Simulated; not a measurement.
# Timings for C2H2ClIn: PBE, CCSD(T) and more

C2H2ClIn has 6 atoms, and is taken here with a charge of +1 and with spin multiplicity 2. A run at the CCSD(T)/def2-QZVPP level (326 basis functions) finished in 29 s, on one NVIDIA H100 GPU and 2 threads of an AMD EPYC 7R13 (Zen 3).

Neighbour distances include: In–Cl 2.33 Å, In–C 2.07 Å, C–C 1.21 Å, In–H 1.70 Å. Single points, run with an electronic-structure code. Settings: unrestricted; core potential.

| Method | Basis | Energy (hartree) | Correlation energy (hartree) | Wall time | Hardware | Notes |
| --- | --- | --- | --- | --- | --- | --- |
| PBE-D4 | def2-TZVPP (182 functions) | −727.11020 | – | 21 s | 2 threads, AMD EPYC 7R13 (Zen 3) |  |
| r²SCAN-D4 | def2-TZVPP (182 functions) | −727.38585 | – | 49 s | 2 threads, AMD EPYC 7R13 (Zen 3) |  |
| B3LYP-D4 | def2-TZVPP (182 functions) | −727.47806 | – | 39 s | 2 threads, AMD EPYC 7R13 (Zen 3) |  |
| PBE0-D4 | def2-TZVPP (182 functions) | −727.13590 | – | 23 s | 2 threads, AMD EPYC 7R13 (Zen 3) |  |
| ωB97M-V | def2-TZVPP (182 functions) | −727.27020 | – | 56 s | 2 threads, AMD EPYC 7R13 (Zen 3) |  |
| B2PLYP | def2-TZVPP (182 functions) | −726.96289 | – | 33 s | 2 threads, AMD EPYC 7R13 (Zen 3) | 11 frozen orbitals |
| CCSD(T) | def2-TZVPP (182 functions) | −726.06417 | −0.76736 | 7.0 s | 1 × NVIDIA H100 + 2 threads, AMD EPYC 7R13 (Zen 3) | 11 frozen orbitals |
| CCSD(T) | def2-QZVPP (326 functions) | −726.28374 | −0.96944 | 29 s | 1 × NVIDIA H100 + 2 threads, AMD EPYC 7R13 (Zen 3) | 11 frozen orbitals |

No ratio to PBE-D4/def2-TZVPP is drawn for the higher levels, because of different hardware or settings or searches for a lower state.

The CCSD(T)/def2-QZVPP run was launched with `dft run in.yaml --threads 2 --pin off --events-out ev --progress --plain --max-ram 20480MiB --backend cuda --devices 0, --max-vram 18GiB`.

Times are wall-clock times, each measured once on a host shared with other jobs, which makes it rough. Other jobs may have used the GPU too. The program was a development build of December 2026, and later builds may differ in speed. Unless noted, its times include a search for a lower state from other starts. The results hold for the settings shown, and need not be converged.
